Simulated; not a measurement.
What HF and r²SCAN cost for CH6N2

CH6N2 (SMILES C[NH2+][NH-]) has 9 atoms, and is taken here as neutral and with spin multiplicity 1. A run at the r²SCAN-D4/def2-SVP level (72 basis functions) needed 4.5 s, on 1 thread of an AMD EPYC (Zen 3).

Neighbour distances: N–N 1.35 Å, C–N 1.59 Å, N–H 1.02 to 1.06 Å, C–H 1.08 to 1.09 Å. Single points, run with an electronic-structure code. Each run used 1 thread of an AMD EPYC (Zen 3).

Method     Basis                    Energy (hartree)  Wall time  Notes
r²SCAN-D4  def2-SVP (72 functions)  −150.88863        4.5 s      no search from other starts
HF         STO-3G (21 functions)    −148.18679        0.51 s

No cost ratio is given, since the runs differ in settings.

The r²SCAN-D4/def2-SVP run was launched with:
    dft run input.yaml --threads 1 --pin off --max-ram 2610MiB --events-out events.jsonl --progress --plain --runs-dir runs

Times are wall-clock times, each measured once on a host shared with other jobs, which makes it rough. The program was a development build of December 2026, and later builds may differ in speed. Unless noted, its times include a search for a lower state from other starts. Results belong to these settings; their convergence is not shown here.
